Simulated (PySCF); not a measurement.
The cost of calculations on C9H13N

C9H13N (SMILES Cc1ccccc1N(C)C) has 23 atoms, and is taken here as neutral and with spin multiplicity 1. An NMR calculation at the PBE0/pcSseg-1 level (235 basis functions) needed 49 s in PySCF, on 1 thread of an Arm Neoverse V1.

Neighbour distances: C–N 1.41 to 1.45 Å, C–C 1.39 to 1.50 Å, C–H 1.09 to 1.11 Å. NMR calculations, computed with PySCF 2.14.0 (with in-house routines). Settings: pcSseg-1 (235 functions); density fitting. Each run used 1 thread of an Arm Neoverse V1.

Method   Mean C shielding (ppm)  Mean H shielding (ppm)  HOMO–LUMO gap (eV)  Wall time  Notes
PBE0     82.4                    27.26                   5.76                49 s       continuum solvent, tetrahydrofuran
WP04     69.9                    27.73                   4.90                50 s       continuum solvent, chloroform
ωB97X-D  81.5                    27.39                   9.25                71 s       continuum solvent, chloroform

No ratio to PBE0 is drawn for WP04 or ωB97X-D, since the runs differ in settings.

Each time is the wall time of a single run on a host shared with other jobs, which makes it rough. Results belong to these settings; their convergence is not shown here.
